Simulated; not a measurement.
# CH4BGaSi: results and run times by method

CH4BGaSi has 8 atoms, and is taken here as neutral and with spin multiplicity 1. A run at the CCSD(T)/def2-SVP level (98 basis functions) needed 2.3 s, on 2 threads of an AMD EPYC 9R45 (Zen 5). Every run below took under ten seconds.

Neighbour distances include: Ga–Si 2.57 Å, Si–C 1.77 Å, B–C 1.49 Å, Si–H 1.51 Å. Single points, computed with an electronic-structure code. Each run used 2 threads of an AMD EPYC 9R45 (Zen 5).

| Method | Basis | Energy (hartree) | Correlation energy (hartree) | Wall time | Notes |
| --- | --- | --- | --- | --- | --- |
| MP2 | def2-TZVPP (208 functions) | −2277.61466 | −0.59294 | 2.1 s | 16 frozen orbitals |
| CCSD(T) | def2-SVP (98 functions) | −2277.16982 | −0.56980 | 2.3 s | 16 frozen orbitals |

No ratio is drawn from the two times, since the runs differ in settings.

The CCSD(T)/def2-SVP run was launched with `dft run input.yaml --threads 2 --pin off --max-ram 4350MiB --events-out events.jsonl --progress --plain --runs-dir runs`.

Each time is the wall time of a single run on a shared host, where other jobs can slow it. The times of the program are those of a development build of December 2026. Unless noted, its times include a search for a lower state from other starts. Results belong to these settings; their convergence is not shown here.
